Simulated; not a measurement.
# Timings for Na4NI: PBE and r²SCAN

The system is a crystal of composition Na4NI. A run at the r²SCAN level (6 atoms, 10×10×10 k mesh) finished in 42 s, on 1 thread of an AMD EPYC 9R45 (Zen 5). Every run below took under five minutes.

Cell: 6 atoms, space group I-4m2, edges of 9.261 Å, angles of 150°, 150° and 42.9°, 32.94 Å³ per atom. Single points with forces and stress, run with an electronic-structure code. Settings: a 10×10×10 k mesh; no spin polarisation. Hardware for each run: 1 thread of an AMD EPYC 9R45 (Zen 5).
- PBE (plane waves to 420 eV with PAW; also bands on a path, DOS, Bader charges, populations and fields on a grid): 2.4 min; no gap, pressure 0.0 GPa, largest force 0.003 eV/Å
- r²SCAN (plane waves to 500 eV with PAW): 42 s; no gap, pressure −0.4 GPa, largest force 0.030 eV/Å

No cost ratio is given, since the runs differ in settings.

The r²SCAN run was launched with `dft run input.yaml --threads 1 --pin off --max-ram 2560MiB --backend cpu --events-out ev --progress --plain --runs-dir out`.

Each time is the wall time of a single run on a shared host, where other jobs can slow it. The times of the program are those of a development build of December 2026. Results belong to these settings; their convergence is not shown here.
